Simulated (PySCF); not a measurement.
# How long does CCSD(T) take for C6H18AlNO2Si?

C6H18AlNO2Si has 29 atoms, and is taken here as neutral and with spin multiplicity 1. A run at the CCSD(T)/def2-SVP level (252 basis functions) needed 84 min in PySCF, on 8 threads of an Arm Neoverse N1.

Neighbour distances include: Al–O 1.69 to 1.70 Å, Si–N 1.74 Å, Al–N 1.78 Å, C–O 1.40 Å. Single points, run with PySCF 2.14.0. Settings: density fitting. Each one ran with 8 threads of an Arm Neoverse N1.

| Method | Basis | Energy (hartree) | Correlation energy (hartree) | HOMO–LUMO gap (eV) | Dipole (D) | Wall time | Notes |
| --- | --- | --- | --- | --- | --- | --- | --- |
| PBE-D4 | def2-TZVPP (615 functions) | −976.12795 | – | 4.99 | 0.80 | 2.1 min |  |
| SVWN5 | def2-TZVPP (615 functions) | −970.99204 | – | 4.88 | 0.84 | 92 s |  |
| r²SCAN-D4 | def2-TZVPP (615 functions) | −976.66992 | – | 5.69 | 0.85 | 4.6 min |  |
| B3LYP-D4 | def2-TZVPP (615 functions) | −977.06993 | – | 6.72 | 0.82 | 2.3 min |  |
| PBE0-D4 | def2-TZVPP (615 functions) | −976.22798 | – | 7.20 | 0.80 | 2.3 min |  |
| ωB97M-V | def2-TZVPP (615 functions) | −976.72811 | – | 11.02 | 0.86 | 7.7 min |  |
| B2PLYP | def2-TZVPP (615 functions) | −976.36237 | – | – | – | 2.4 min | 19 frozen orbitals |
| MP2 | def2-TZVPP (615 functions) | −975.02809 | −1.93458 | – | – | 78 s | 19 frozen orbitals |
| CCSD(T) | def2-SVP (252 functions) | −974.12185 | −1.72509 | – | – | 84 min | 19 frozen orbitals |

With matching settings and hardware, ωB97M-V/def2-TZVPP took about 3.6 times as long as PBE-D4/def2-TZVPP, B2PLYP/def2-TZVPP about 1.1 times and MP2/def2-TZVPP about 0.61 times. A ratio under one can come from fewer iterations or a quieter host. No ratio to PBE-D4/def2-TZVPP is drawn for CCSD(T)/def2-SVP, since the runs differ in settings.

The CCSD(T)/def2-SVP run was launched with `python input.py`.

Each time is the wall time of a single run on a shared host, where other jobs can slow it. The results hold for the settings shown, and need not be converged.
